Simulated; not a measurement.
# What r²SCAN and CCSD(T) cost for GeSiHClF

GeSiHClF (SMILES F[Si](Cl)=[GeH+]) has 5 atoms, and is taken here with a charge of +1 and with spin multiplicity 1. A run at the CCSD(T)/def2-TZVP level (159 basis functions) finished in 36 s, on 2 threads of an Intel Xeon Platinum 8259CL (Cascade Lake).

Neighbour distances: Ge–Si 2.55 Å, Si–Cl 2.00 Å, Si–F 1.60 Å, Ge–H 1.61 Å. Single points, run with an electronic-structure code. Each run used 2 threads of an Intel Xeon Platinum 8259CL (Cascade Lake).

| Method | Basis | Energy (hartree) | Correlation energy (hartree) | HOMO–LUMO gap (eV) | Wall time | Notes |
| --- | --- | --- | --- | --- | --- | --- |
| PBE0 | def2-TZVPD (192 functions) | −2926.35662 | – | 4.39 | 9.9 s | also forces |
| CCSD(T) | def2-TZVP (159 functions) | −2924.49237 | −0.80188 | – | 36 s | 20 frozen orbitals |

No cost ratio is given, since the runs differ in settings.

Another geometry was used too. Neighbour distances: Ge–Si 2.53 Å, Si–Cl 1.95 Å, Si–F 1.64 Å, Ge–H 1.62 Å. Single point, run with an electronic-structure code. Settings: def2-SVP (87 functions); no search from other starts. r²SCAN-D4 took 1.4 s on 2 threads of an Intel Xeon Platinum 8259CL (Cascade Lake). Result: energy −2926.21333 hartree, HOMO–LUMO gap 3.48 eV.

The CCSD(T)/def2-TZVP run was launched with `dft run input.yaml --threads 2 --pin off --max-ram 4350MiB --events-out events.jsonl --progress --plain --runs-dir runs`.

Times are wall-clock times, each measured once on a shared host, where other jobs can slow it. The program was a development build of December 2026, and later builds may differ in speed. Unless noted, its times include a search for a lower state from other starts. The results hold for the settings shown, and need not be converged.
